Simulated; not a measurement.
# Timings for C2H7InO2: HF and r²SCAN

C2H7InO2 has 12 atoms, and is taken here as neutral and with spin multiplicity 1. A run at the r²SCAN-D4/def2-SVP level (117 basis functions) took 2.6 s, on 2 threads of an Arm Neoverse V1.

Neighbour distances: In–O 2.05 to 2.43 Å, C–O 1.35 to 1.44 Å, In–H 1.70 Å, C–H 1.09 to 1.11 Å. Single points, computed with an electronic-structure code. Each run used 2 threads of an Arm Neoverse V1.
- r²SCAN-D4 (def2-SVP, 117 functions; no search from other starts; core potential): 2.6 s; energy −420.74340 hartree, HOMO–LUMO gap 4.22 eV
- HF (STO-3G, 54 functions): 0.50 s; energy −5909.47931 hartree

No cost ratio is given, since the runs differ in settings.

The r²SCAN-D4/def2-SVP run was launched with `dft run input.yaml --threads 2 --pin off --max-ram 5220MiB --events-out events.jsonl --progress --plain --runs-dir runs`.

Times are wall-clock times, each measured once on a shared host, where other jobs can slow it. The times of the program are those of a development build of December 2026. Unless noted, its times include a search for a lower state from other starts. Results belong to these settings; their convergence is not shown here.
